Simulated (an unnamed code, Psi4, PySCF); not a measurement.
# CsNa: results and run times by method

CsNa (SMILES [Na][Cs]) has 2 atoms, and is taken here as neutral and with spin multiplicity 1. A run at the CCSD(T)/def2-TZVPPD level (74 basis functions) needed 4.5 s in the unnamed code, on 1 thread of an Arm Neoverse V1.

Neighbour distances: Cs–Na 3.90 Å. Single points, computed with the unnamed code. Settings: def2-TZVPPD (74 functions); core potential. Hardware for each run: 1 thread of an Arm Neoverse V1.

| Method | Energy (hartree) | Correlation energy (hartree) | HOMO–LUMO gap (eV) | Wall time | Notes |
| --- | --- | --- | --- | --- | --- |
| PBE | −182.33183 | – | 0.98 | 4.8 s |  |
| SVWN5 | −181.53066 | – | 0.98 | 3.6 s |  |
| r²SCAN | −182.41031 | – | 1.14 | 16 s |  |
| HF | −181.70384 | – | 3.62 | 0.83 s |  |
| B3LYP | −182.46232 | – | 1.53 | 6.6 s |  |
| HSE06 | −182.33075 | – | 1.17 | 8.1 s |  |
| PBE0 | −182.33672 | – | 1.77 | 5.1 s |  |
| PBE-QIDH | −182.24925 | – | – | 8.1 s | 1 frozen orbital |
| MP2 | −182.02728 | −0.32344 | – | 0.99 s | 1 frozen orbital |
| RPA@PBE | −182.21596 | −0.52098 | – | 8.1 s | 1 frozen orbital |
| CCSD(T) | −182.05851 | −0.35466 | – | 4.5 s | 1 frozen orbital |

With matching settings and hardware, PBE0 took about 1.1 times as long as PBE, PBE-QIDH about 1.7 times and RPA@PBE about 1.7 times. No ratio to PBE is drawn for some of the others, because of different settings, searches for a lower state or a very short run. MP2 gives 91 % of the correlation energy of CCSD(T).

The geometry is the same as above. Single points, run with Psi4 1.11. Settings: def2-TZVPPD (74 functions); core potential. Hardware for each run: 1 thread of an Intel Xeon at 2.5 GHz (Skylake/Cascade Lake).

| Method | Energy (hartree) | Correlation energy (hartree) | HOMO–LUMO gap (eV) | Dipole (D) | Notes |
| --- | --- | --- | --- | --- | --- |
| SVWN5 | −181.53067 | – | 0.98 | 3.55 | also forces |
| TPSS | −182.45904 | – | 1.06 | 4.78 | also forces |
| HF | −181.70384 | – | 3.62 | 6.06 |  |
| CAM-B3LYP | −182.39657 | – | 2.88 | 5.14 | also forces |
| DSD-PBEP86 | −182.17762 | – | – | – | 1 frozen orbital; density fitting for correlation |
| MP2 | −182.02728 | −0.32344 | – | – | 1 frozen orbital |
| MP3 | −182.04724 | −0.34339 | – | – | 1 frozen orbital |
| CCSD(T) | −182.05851 | −0.35466 | – | – | 1 frozen orbital |

MP2 gives 91 % of the correlation energy of CCSD(T).

Neighbour distances at the start: Cs–Na 3.90 Å. Geometry optimisations, computed with the unnamed code. Settings: def2-TZVPP (68 functions); core potential. Hardware for each run: 1 thread of an Intel Xeon 6975P-C (Granite Rapids).

| Method | Energy (hartree) | Dipole (D) | Wall time | Notes |
| --- | --- | --- | --- | --- |
| PBE-D4 | −182.33207 | 4.00 | 3.4 s |  |
| r²SCAN-D4 | −182.41026 | 4.93 | 6.8 s |  |
| B3LYP-D4 | −182.46285 | 4.17 | 4.4 s |  |
| B2PLYP | −182.29904 | – | 10 s | 1 frozen orbital |

No ratio to PBE-D4 is drawn for r²SCAN-D4, B3LYP-D4 or B2PLYP, because of possibly different numbers of steps.

Neighbour distances: Cs–Na 3.90 Å. Single points, computed with PySCF 2.14.0. Settings: core potential.

| Method | Basis | Energy (hartree) | Correlation energy (hartree) | HOMO–LUMO gap (eV) | Dipole (D) | Hardware | Notes |
| --- | --- | --- | --- | --- | --- | --- | --- |
| PBE | def2-TZVPPD (74 functions) | −182.33183 | – | 0.98 | 4.07 | 1 thread, Arm Neoverse V2 |  |
| r²SCAN | def2-TZVPPD (74 functions) | −182.41031 | – | 1.14 | 4.98 | 1 thread, Arm Neoverse V2 |  |
| B3LYP | def2-TZVPPD (74 functions) | −182.46232 | – | 1.53 | 4.24 | 1 thread, Arm Neoverse V2 |  |
| B2PLYP | def2-TZVPPD (74 functions) | −182.29967 | – | – | – | 1 thread, Arm Neoverse V2 | 1 frozen orbital |
| MP2 | def2-TZVP (61 functions) | −181.98920 | −0.28551 | – | – | 1 thread, Arm Neoverse V1 | 1 frozen orbital; also forces |
| CCSD(T) | def2-TZVPPD (74 functions) | −182.05851 | −0.35466 | – | – | 1 thread, Arm Neoverse V2 | 1 frozen orbital |

The CCSD(T)/def2-TZVPPD (unnamed code) run was launched with `dft run molecule.yaml --threads 1 --pin off --max-ram 3480MiB --events-out events.jsonl --progress --plain --runs-dir runs`.

Times are wall-clock times, each measured once on a host shared with other jobs, which makes it rough. The unnamed code was a development build of December 2026, and later builds may differ in speed. Unless noted, its times include a search for a lower state from other starts. The results hold for the settings shown, and need not be converged.
